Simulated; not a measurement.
# The cost of calculations on C8H22N2Si

C8H22N2Si has 33 atoms, and is taken here as neutral and with spin multiplicity 3, which need not be its ground state. A run at the PBE0-D4/def2-SVP level (268 basis functions) took 73 s, on 4 threads of an Arm Neoverse V1.

Neighbour distances include: Si–N 1.76 Å, Si–C 1.89 Å, C–N 1.45 to 1.46 Å, C–C 1.54 Å. Single points, run with an electronic-structure code. Settings: def2-SVP (268 functions); unrestricted; no search from other starts. Each run used 4 threads of an Arm Neoverse V1.
- PBE-D4 (started from an earlier run): 16 s; energy −715.83973 hartree
- r²SCAN-D4 (started from an earlier run): 37 s; energy −716.25046 hartree
- PBE0-D4: 73 s; energy −715.91715 hartree

No ratio to PBE-D4 is drawn for r²SCAN-D4 or PBE0-D4, because of different settings or a start from an earlier run.

The PBE0-D4 run was launched with `dft run in.yaml --threads 4 --pin off --events-out ev --progress --plain --max-ram 6963MiB`.

Times are wall-clock times, each measured once on a shared host, where other jobs can slow it. The times of the program are those of a development build of December 2026. The results hold for the settings shown, and need not be converged.
